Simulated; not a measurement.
# C4H6BrCl: results and run times by method

C4H6BrCl (SMILES CCC(Cl)=CBr) has 12 atoms, and is taken here as neutral and with spin multiplicity 1. A run at the CCSD(T)/def2-SVP level (136 basis functions) finished in 23 s, on 4 threads of an Arm Neoverse V1. Every run below took under a minute.

Neighbour distances: C–Br 1.88 Å, C–Cl 1.74 Å, C–C 1.35 to 1.53 Å, C–H 1.10 to 1.11 Å. Single points, computed with an electronic-structure code. Each run used 4 threads of an Arm Neoverse V1.

| Method | Basis | Energy (hartree) | Correlation energy (hartree) | Wall time | Notes |
| --- | --- | --- | --- | --- | --- |
| MP2 | def2-TZVPP (298 functions) | −3188.06319 | −1.14048 | 8.1 s | 18 frozen orbitals |
| CCSD(T) | def2-SVP (136 functions) | −3187.28243 | −1.00443 | 23 s | 18 frozen orbitals |

No cost ratio is given, since the runs differ in settings.

Another geometry was used too. Neighbour distances: C–Br 1.89 Å, C–Cl 1.73 Å, C–C 1.33 to 1.53 Å, C–H 1.08 to 1.09 Å. Single point, run with an electronic-structure code. Settings: def2-SVP (136 functions); no search from other starts. r²SCAN-D4 took 1.9 s on 4 threads of an Arm Neoverse V1. Result: energy −3189.67101 hartree.

The CCSD(T)/def2-SVP run was launched with `dft run input.yaml --threads 4 --pin off --max-ram 7830MiB --events-out events.jsonl --progress --plain --runs-dir runs`.

Each time is the wall time of a single run on a host shared with other jobs, which makes it rough. The program was a development build of December 2026, and later builds may differ in speed. Unless noted, its times include a search for a lower state from other starts. The results hold for the settings shown, and need not be converged.
